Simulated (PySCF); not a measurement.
# C4H6O3S at 2 levels of theory: results, times and hardware

C4H6O3S (SMILES C=CC(=C)S(=O)(=O)O) has 14 atoms, and is taken here as neutral and with spin multiplicity 1. A TDDFT calculation at the PBE0/def2-SVPD level (224 basis functions) needed 50 s in PySCF, on 1 thread of an Intel Xeon Platinum 8375C (Ice Lake). Every run below took under a minute.

Neighbour distances include: S–O 1.43 to 1.62 Å, C–S 1.80 Å, C–C 1.32 to 1.44 Å, O–H 0.96 Å. TDDFT calculations with polarisability, run with PySCF 2.14.0 (with in-house routines). Settings: density fitting. Each one ran with 1 thread of an Intel Xeon Platinum 8375C (Ice Lake).
- PW91 (STO-3G, 50 functions; 6 singlets and 5 triplets): 14 s; lowest singlet excitation 2.46 eV, HOMO–LUMO gap 2.44 eV
- PBE0 (def2-SVPD, 224 functions; 6 singlets and 2 triplets): 50 s; lowest singlet excitation 5.67 eV, HOMO–LUMO gap 5.90 eV

No cost ratio is given, since the runs differ in settings.

Times are wall-clock times, each measured once on a shared host, where other jobs can slow it. Results belong to these settings; their convergence is not shown here.
